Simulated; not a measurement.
How long does r²SCAN take for PtNi14?

The system is a slab of composition PtNi14. A relaxation of the atoms at the r²SCAN level (15 atoms, 9×9×1 k mesh) finished in 13 min, on 4 threads of an Intel Xeon at 2.7 GHz.

Starting cell: 15 atoms, edges of 4.263, 4.263 and 20.038 Å, angles of 90°, 90° and 120°. Relaxation of the atoms, computed with an electronic-structure code. Further output: populations and fields on a grid. Settings: plane waves to 500 eV with PAW (an earlier set); a 9×9×1 k mesh; spin-polarised. r²SCAN took 13 min on 4 threads of an Intel Xeon at 2.7 GHz. Result: no gap, net moment 11.29 μB.

Another structure of this composition, at the start: 15 atoms, edges of 4.310, 4.310 and 20.126 Å, angles of 90°, 90° and 120°. Relaxation of the atoms, run with an electronic-structure code. Further output: populations. Settings: plane waves to 420 eV with PAW (an earlier set); a 6×6×1 k mesh; spin-polarised. PBE took 2.4 min on 4 threads of an Arm Neoverse V2. Result: no gap, net moment 9.82 μB.

The r²SCAN run was launched with:
    dft run input.yaml --threads 4 --pin off --max-ram 12288MiB --backend cpu --events-out ev --progress --plain --runs-dir out

Times are wall-clock times, each measured once on a host shared with other jobs, which makes it rough. The program was a development build of December 2026, and later builds may differ in speed. With spin, its times can include a search for a lower state. Some runs may not have reached the lowest state. The results hold for the settings shown, and need not be converged.
